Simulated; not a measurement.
# CH3FSiZn at 11 levels of theory: results, times and hardware

CH3FSiZn has 7 atoms, and is taken here as neutral and with spin multiplicity 1. A run at the CCSD(T)/def2-TZVPP level (210 basis functions) finished in 44 s, on 4 threads of an AMD EPYC 7B13 (Zen 3). Every run below took under a minute.

Neighbour distances: Si–F 1.59 Å, Si–C 1.70 Å, Si–H 1.47 Å, C–H 1.08 to 1.09 Å. No bond of normal length joins CH3FSi and Zn, which come within 2.92 Å. Single points, run with an electronic-structure code. Each run used 4 threads of an AMD EPYC 7B13 (Zen 3).

| Method | Basis | Energy (hartree) | Correlation energy (hartree) | HOMO–LUMO gap (eV) | Dipole (D) | Wall time | Notes |
| --- | --- | --- | --- | --- | --- | --- | --- |
| LDA | def2-TZVPP (210 functions) | −2203.65259 | – | 2.59 | – | 0.95 s |  |
| BLYP-D4 | def2-TZVPP (210 functions) | −2208.79950 | – | 2.59 | – | 1.4 s |  |
| B97M-V | def2-TZVPP (210 functions) | −2208.25150 | – | 2.77 | – | 4.7 s |  |
| r²SCAN-D4 | def2-TZVPP (210 functions) | −2208.60634 | – | 2.81 | 1.38 | 3.2 s | also forces |
| HSE06-D4 | def2-TZVPP (210 functions) | −2208.18608 | – | 3.31 | – | 2.3 s |  |
| PBE0-D4 | def2-TZVPP (210 functions) | −2208.20056 | – | 4.04 | – | 2.0 s |  |
| r²SCAN0-D4 | def2-TZVPP (210 functions) | −2208.54281 | – | 4.20 | – | 3.3 s |  |
| PBE-QIDH | def2-TZVPP (210 functions) | −2207.83692 | – | – | – | 4.5 s | 16 frozen orbitals |
| MP2 | def2-QZVPP (374 functions) | −2207.02493 | −1.11813 | – | – | 14 s | 16 frozen orbitals |
| RPA@PBE | def2-TZVPP (210 functions) | −2207.27668 | −1.49893 | – | – | 3.0 s | 16 frozen orbitals |
| CCSD(T) | def2-TZVPP (210 functions) | −2206.90286 | −1.05201 | – | – | 44 s | 16 frozen orbitals |

On like hardware and at like settings, PBE-QIDH/def2-TZVPP took about 3.1 times as long as BLYP-D4/def2-TZVPP, RPA@PBE/def2-TZVPP about 2.1 times and CCSD(T)/def2-TZVPP about 30 times. No ratio to BLYP-D4/def2-TZVPP is drawn for r²SCAN-D4/def2-TZVPP or MP2/def2-QZVPP, since the runs differ in settings.

The CCSD(T)/def2-TZVPP run was launched with `dft run in.yaml --threads 4 --pin off --events-out ev --progress --plain --max-ram 10444MiB`.

Each time is the wall time of a single run on a shared host, where other jobs can slow it. The program was a development build of December 2026, and later builds may differ in speed. Unless noted, its times include a search for a lower state from other starts. The results hold for the settings shown, and need not be converged.
